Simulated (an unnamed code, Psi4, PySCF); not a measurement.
# Timings for C4H6O: CCSD(T) and more

C4H6O (SMILES C=COC=C) has 11 atoms, and is taken here as neutral and with spin multiplicity 1. A run at the CCSD(T)/def2-TZVPP level (239 basis functions) finished in 27 s in the unnamed code, on 4 threads of an Intel Xeon 6975P-C (Granite Rapids).

Neighbour distances: C–O 1.36 Å, C–C 1.32 to 1.33 Å, C–H 1.08 to 1.09 Å. Single points, run with the unnamed code. Hardware for each run: 4 threads of an Intel Xeon 6975P-C (Granite Rapids).

| Method | Basis | Energy (hartree) | Correlation energy (hartree) | HOMO–LUMO gap (eV) | Dipole (D) | Wall time | Notes |
| --- | --- | --- | --- | --- | --- | --- | --- |
| LDA | def2-TZVPP (239 functions) | −229.29196 | – | 4.52 | – | 0.60 s |  |
| BLYP-D4 | def2-TZVPP (239 functions) | −231.22437 | – | 4.56 | – | 0.95 s |  |
| B97M-V | def2-TZVPP (239 functions) | −231.27050 | – | 5.11 | – | 3.0 s |  |
| r²SCAN-D4 | def2-TZVPP (239 functions) | −231.15639 | – | 5.02 | 0.66 | 1.9 s | also forces |
| HSE06-D4 | def2-TZVPP (239 functions) | −231.00690 | – | 5.96 | – | 1.3 s |  |
| PBE0-D4 | def2-TZVPP (239 functions) | −231.01991 | – | 6.74 | – | 1.1 s |  |
| r²SCANh-D4 | def2-TZVPP (239 functions) | −231.14389 | – | 5.82 | – | 1.8 s |  |
| PBE-QIDH | def2-TZVPP (239 functions) | −230.97480 | – | – | – | 2.5 s | 5 frozen orbitals |
| MP2 | def2-QZVPP (465 functions) | −230.80796 | −0.93862 | – | – | 11 s | 5 frozen orbitals |
| RPA@PBE | def2-TZVPP (239 functions) | −231.22861 | −1.42329 | – | – | 2.3 s | 5 frozen orbitals |
| CCSD(T) | def2-TZVPP (239 functions) | −230.81254 | −0.95374 | – | – | 27 s | 5 frozen orbitals |

On like hardware and at like settings, PBE-QIDH/def2-TZVPP took about 0.86 times as long as B97M-V/def2-TZVPP, RPA@PBE/def2-TZVPP about 0.78 times and CCSD(T)/def2-TZVPP about 9.0 times. A ratio under one can come from fewer iterations or a quieter host. No ratio to B97M-V/def2-TZVPP is drawn for MP2/def2-QZVPP, since the runs differ in settings.

Neighbour distances: C–O 1.36 Å, C–C 1.32 to 1.33 Å, C–H 1.08 to 1.09 Å. Single points, computed with Psi4 1.11. Settings: 6-31G* (82 functions).

| Method | Energy (hartree) | Correlation energy (hartree) | HOMO–LUMO gap (eV) | Dipole (D) | Notes |
| --- | --- | --- | --- | --- | --- |
| PBE | −230.89556 | – | 4.71 | 0.68 | also forces |
| r²SCAN | −231.04823 | – | 5.14 | 0.74 |  |
| HF | −229.75957 | – | 13.78 | 0.99 | also forces |
| ωB97M-V | −231.08592 | – | 11.38 | 0.80 |  |
| B2PLYP | −230.93029 | – | – | – | 5 frozen orbitals; density fitting for correlation |
| MP2 | −230.43178 | −0.67221 | – | – | 5 frozen orbitals |
| MP3 | −230.46385 | −0.70428 | – | – | 5 frozen orbitals |
| CCSD | −230.47616 | −0.71659 | – | – | 5 frozen orbitals |

MP2 gives 94 % of the correlation energy of CCSD.

The geometry is the same as just above. Single points, run with PySCF 2.14.0.

| Method | Basis | Energy (hartree) | Correlation energy (hartree) | HOMO–LUMO gap (eV) | Dipole (D) | Notes |
| --- | --- | --- | --- | --- | --- | --- |
| PBE | 6-31G* (82 functions) | −230.89556 | – | 4.71 | 0.68 |  |
| r²SCAN | 6-31G* (82 functions) | −231.04822 | – | 5.14 | 0.74 |  |
| B3LYP | 6-31G* (82 functions) | −231.19147 | – | 6.48 | 0.76 |  |
| B2PLYP | 6-31G* (82 functions) | −230.93033 | – | – | – | 5 frozen orbitals |
| MP2 | def2-SVPD (151 functions) | −230.34801 | −0.74459 | – | – | 5 frozen orbitals; also forces |
| CCSD(T) | 6-31G* (82 functions) | −230.50076 | −0.74119 | – | – | 5 frozen orbitals |

On like hardware and at like settings, B3LYP/6-31G* took about as long as PBE/6-31G*, B2PLYP/6-31G* about as long and CCSD(T)/6-31G* about as long. No ratio to PBE/6-31G* is drawn for MP2/def2-SVPD, since the runs differ in hardware and settings.

The CCSD(T)/def2-TZVPP run was launched with `dft run in.yaml --threads 4 --pin off --events-out ev --progress --plain --max-ram 10444MiB`.

Times are wall-clock times, each measured once on a host shared with other jobs, which makes it rough. The times of the unnamed code are those of a development build of December 2026. Unless noted, its times include a search for a lower state from other starts. Results belong to these settings; their convergence is not shown here.
